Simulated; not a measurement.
# How long does PBE0 take for B3H5O7?

B3H5O7 has 15 atoms, and is taken here with a charge of +1 and with spin multiplicity 2. A run at the PBE0-D4/def2-TZVP level (340 basis functions) needed 25 s, on 4 threads of an AMD EPYC 7R43 (Zen 3). Every run below took under five minutes.

Neighbour distances: O–O 1.47 Å, B–O 1.35 to 1.40 Å, O–H 0.97 to 0.98 Å, B–H 1.21 Å. Single points, computed with an electronic-structure code. Settings: def2-TZVP (340 functions); unrestricted; no search from other starts. Each one ran with 4 threads of an AMD EPYC 7R43 (Zen 3).
- PBE-D4 (started from an earlier run): 8.5 s; energy −603.68354 hartree
- BHLYP-D4 (started from an earlier run): 86 s; energy −604.00120 hartree
- PBE0-D4: 25 s; energy −603.64926 hartree

No ratio to PBE-D4 is drawn for BHLYP-D4 or PBE0-D4, because of different settings or a start from an earlier run.

The PBE0-D4 run was launched with `dft run in.yaml --threads 4 --pin off --events-out ev --progress --plain --max-ram 4787MiB`.

Each time is the wall time of a single run on a shared host, where other jobs can slow it. The times of the program are those of a development build of December 2026. Results belong to these settings; their convergence is not shown here.
